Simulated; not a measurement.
# Ag2S: results and run times by method

Ag2S has 3 atoms, and is taken here with a charge of +1 and with spin multiplicity 4, which need not be its ground state. A run at the RPA@PBE/def2-TZVP level (117 basis functions) needed 3.4 s, on 4 threads of an Arm Neoverse V1, building on an earlier run. Every run below took under ten seconds.

Neighbour distances: Ag–S 2.46 Å. Single points, run with an electronic-structure code. Settings: def2-TZVP (117 functions); unrestricted; core potential; started from an earlier run. Each run used 4 threads of an Arm Neoverse V1.

| Method | Energy (hartree) | Correlation energy (hartree) | Wall time | Notes |
| --- | --- | --- | --- | --- |
| BLYP-D4 | −691.81453 | – | 2.2 s | no search from other starts |
| PBE-D4 | −691.72188 | – | 1.9 s | no search from other starts |
| B97M-V | −691.73580 | – | 7.0 s | no search from other starts |
| r²SCAN-D4 | −691.92842 | – | 4.9 s | no search from other starts |
| HF | −689.49885 | – | 1.1 s | no search from other starts |
| B3LYP-D4 | −691.98221 | – | 2.5 s | no search from other starts |
| PBE0-D4 | −691.70461 | – | 3.6 s |  |
| r²SCANh-D4 | −691.89066 | – | 6.0 s | no search from other starts |
| RPA@PBE | −690.89915 | −1.49305 | 3.4 s | 5 frozen orbitals; no search from other starts |

No ratio to PBE-D4 is drawn for the higher levels, because of different settings or a start from an earlier run.

The RPA@PBE run was launched with `dft run in.yaml --threads 4 --pin off --events-out ev --progress --plain --max-ram 3916MiB`.

Each time is the wall time of a single run on a host shared with other jobs, which makes it rough. The times of the program are those of a development build of December 2026. Unless noted, its times include a search for a lower state from other starts. The results hold for the settings shown, and need not be converged.
